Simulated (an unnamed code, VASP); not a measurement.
# What HSE06 cost for MoCuS2

The system is a crystal of composition MoCuS2. A run at the HSE06 level (4 atoms, 6×6×6 k mesh) needed 4.2 min in the unnamed code, on 2 threads of an Arm Neoverse V2.

Cell: 4 atoms, space group R3m, edges of 3.217, 3.217 and 6.861 Å, angles of 103.6°, 90° and 120°, 14.80 Å³ per atom. Single point with forces, stress, populations and fields on a grid, run with VASP 6.6.1. Settings: plane waves to 520 eV with PAW (Cu, Mo_sv, S); a 6×6×6 k mesh; noncollinear spin; LDA. Result: no gap, pressure 0.3 GPa, largest force 0.013 eV/Å.

Another cell: 4 atoms, space group R3m, edges of 3.564, 3.564 and 6.704 Å, angles of 105.4°, 90° and 120°, 17.54 Å³ per atom. Single point with forces, stress, DOS, Bader charges, populations and fields on a grid, computed with the unnamed code. Settings: plane waves to 420 eV with PAW; a 6×6×6 k mesh; spin-polarised. HSE06 took 4.2 min on 2 threads of an Arm Neoverse V2. Result: gap 0.14 eV, pressure −1.3 GPa, largest force 1.068 eV/Å, net moment 1.00 μB.

The forces show that the atoms are well away from equilibrium.

The HSE06 run was launched with `dft run input.yaml --threads 2 --pin off --max-ram 5120MiB --backend cpu --events-out ev --progress --plain --runs-dir out`.

Times are wall-clock times, each measured once on a shared host, where other jobs can slow it. The unnamed code was a development build of December 2026, and later builds may differ in speed. With spin, its times can include a search for a lower state. Gaps are read on the k mesh, which can miss the band edges. Results belong to these settings; their convergence is not shown here.
